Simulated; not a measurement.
# C2F2S: results and run times by method

C2F2S (SMILES F[C]C(F)=S) has 5 atoms, and is taken here as neutral and with spin multiplicity 3, which need not be its ground state. A run at the r²SCAN-D4/def2-SVP level (74 basis functions) took 2.0 s, on 2 threads of an Arm Neoverse V1. Every run below took under ten seconds.

Neighbour distances: C–S 1.69 Å, C–F 1.31 to 1.33 Å, C–C 1.35 Å. Single points, computed with an electronic-structure code. Settings: unrestricted. Hardware for each run: 2 threads of an Arm Neoverse V1.

| Method | Basis | Energy (hartree) | Wall time | Notes |
| --- | --- | --- | --- | --- |
| r²SCAN-D4 | def2-SVP (74 functions) | −673.45855 | 2.0 s | no search from other starts |
| HF | STO-3G (29 functions) | −663.95713 | 0.32 s |  |

No ratio is drawn from the two times, since the runs differ in settings. ⟨S²⟩ of the unrestricted determinant reaches 2.35, against 2.00 for a pure spin state.

The r²SCAN-D4/def2-SVP run was launched with `dft run input.yaml --threads 2 --pin off --max-ram 4350MiB --events-out events.jsonl --progress --plain --runs-dir runs`.

Times are wall-clock times, each measured once on a shared host, where other jobs can slow it. The program was a development build of December 2026, and later builds may differ in speed. Unless noted, its times include a search for a lower state from other starts. The results hold for the settings shown, and need not be converged.
